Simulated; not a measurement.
# How long does CCSD(T) take for CH7BGeSi?

CH7BGeSi has 11 atoms, and is taken here as neutral and with spin multiplicity 1. A run at the CCSD(T)/def2-SVP level (113 basis functions) finished in 6.9 s, on 2 threads of an Intel Xeon 6975P-C (Granite Rapids). Every run below took under ten seconds.

Neighbour distances include: Ge–Si 2.40 Å, Ge–C 2.42 Å, B–Ge 1.99 Å, B–C 1.47 Å. Single points, run with an electronic-structure code. Each one ran with 2 threads of an Intel Xeon 6975P-C (Granite Rapids).
- MP2 (def2-TZVPP, 250 functions; 16 frozen orbitals): 4.8 s; energy −2431.54302 hartree, correlation energy −0.66052 hartree
- CCSD(T) (def2-SVP, 113 functions; 16 frozen orbitals): 6.9 s; energy −2431.07571 hartree, correlation energy −0.63182 hartree

No cost ratio is given, since the runs differ in settings.

The CCSD(T)/def2-SVP run was launched with `dft run input.yaml --threads 2 --pin off --max-ram 4350MiB --events-out events.jsonl --progress --plain --runs-dir runs`.

Each time is the wall time of a single run on a host shared with other jobs, which makes it rough. The program was a development build of December 2026, and later builds may differ in speed. Unless noted, its times include a search for a lower state from other starts. Results belong to these settings; their convergence is not shown here.
